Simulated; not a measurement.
# The cost of calculations on RhZn3

The system is a crystal of composition RhZn3. A relaxation of cell and atoms at the r²SCAN level (8 atoms, 12×12×10 k mesh) finished in 3.3 min, on 1 thread of a virtual AMD Turin (Zen 5). Every run below took under five minutes.

Starting cell: 8 atoms, space group P6_3/mmc, edges of 5.355, 5.355 and 4.345 Å, angles of 90°, 90° and 120°, 13.49 Å³ per atom. Relaxations of cell and atoms, run with an electronic-structure code. Settings: no spin polarisation.

| Method | Basis | k mesh | Relaxed volume (Å³/atom) | Gap (eV) | Wall time | Hardware |
| --- | --- | --- | --- | --- | --- | --- |
| PBE | PAW, 420 eV | 6×6×4 | 13.97 | none | 32 s | 1 thread, Intel Xeon Platinum 8488C (Sapphire Rapids) |
| r²SCAN | PAW, 500 eV | 12×12×10 | 13.44 | none | 3.3 min | 1 thread, virtual AMD Turin (Zen 5) |

No ratio is drawn from the two times, since the runs differ in hardware and settings.

The r²SCAN run was launched with `dft run input.yaml --threads 1 --pin off --max-ram 3072MiB --backend cpu --events-out ev --progress --plain --runs-dir out`.

Times are wall-clock times, each measured once on a host shared with other jobs, which makes it rough. The times of the program are those of a development build of December 2026. Results belong to these settings; their convergence is not shown here.
